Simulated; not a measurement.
# What PBE and r²SCAN cost for Ca3As2

The system is a crystal of composition Ca3As2. A run at the r²SCAN level (10 atoms, 6×6×6 k mesh) needed 4.1 min, on 1 thread of an Intel Xeon at 2.5 GHz (Skylake/Cascade Lake). Every run below took under ten minutes.

Cell: 10 atoms, space group R-3c, edges of 7.772 Å, angles of 57.7°, 31.41 Å³ per atom. Single points with forces and stress, computed with an electronic-structure code. Settings: a 6×6×6 k mesh; no spin polarisation. Each run used 1 thread of an Intel Xeon at 2.5 GHz (Skylake/Cascade Lake).
- PBE (plane waves to 420 eV with PAW; also DOS, populations and fields on a grid): 5.6 min; gap 1.21 eV, pressure 0.0 GPa, largest force 0.004 eV/Å
- r²SCAN (plane waves to 500 eV with PAW): 4.1 min; gap 1.68 eV, pressure −0.4 GPa, largest force 0.008 eV/Å

No ratio is drawn from the two times, since the runs differ in settings.

The r²SCAN run was launched with `dft run input.yaml --threads 1 --pin off --max-ram 2560MiB --backend cpu --events-out ev --progress --plain --runs-dir out`.

Each time is the wall time of a single run on a shared host, where other jobs can slow it. The times of the program are those of a development build of December 2026. Gaps are read on the k mesh, which can miss the band edges. The results hold for the settings shown, and need not be converged.
